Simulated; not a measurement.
# What HF and r²SCAN cost for Si2PH4

Si2PH4 (SMILES [Si][SiH2]P) has 7 atoms, and is taken here as neutral and with spin multiplicity 2. A run at the r²SCAN-D4/def2-SVP level (74 basis functions) took 2.0 s, on 1 thread of an Intel Xeon 6975P-C (Granite Rapids).

Neighbour distances: Si–P 2.29 Å, Si–Si 2.27 Å, P–H 1.37 to 1.38 Å, Si–H 1.49 Å. Single points, run with an electronic-structure code. Settings: unrestricted. Each one ran with 1 thread of an Intel Xeon 6975P-C (Granite Rapids).
- r²SCAN-D4 (def2-SVP, 74 functions; no search from other starts): 2.0 s; energy −922.27590 hartree
- HF (STO-3G, 31 functions): 0.32 s; energy −910.33598 hartree

No ratio is drawn from the two times, since the runs differ in settings.

The r²SCAN-D4/def2-SVP run was launched with `dft run input.yaml --threads 1 --pin off --max-ram 2610MiB --events-out events.jsonl --progress --plain --runs-dir runs`.

Times are wall-clock times, each measured once on a shared host, where other jobs can slow it. The times of the program are those of a development build of December 2026. Unless noted, its times include a search for a lower state from other starts. The results hold for the settings shown, and need not be converged.
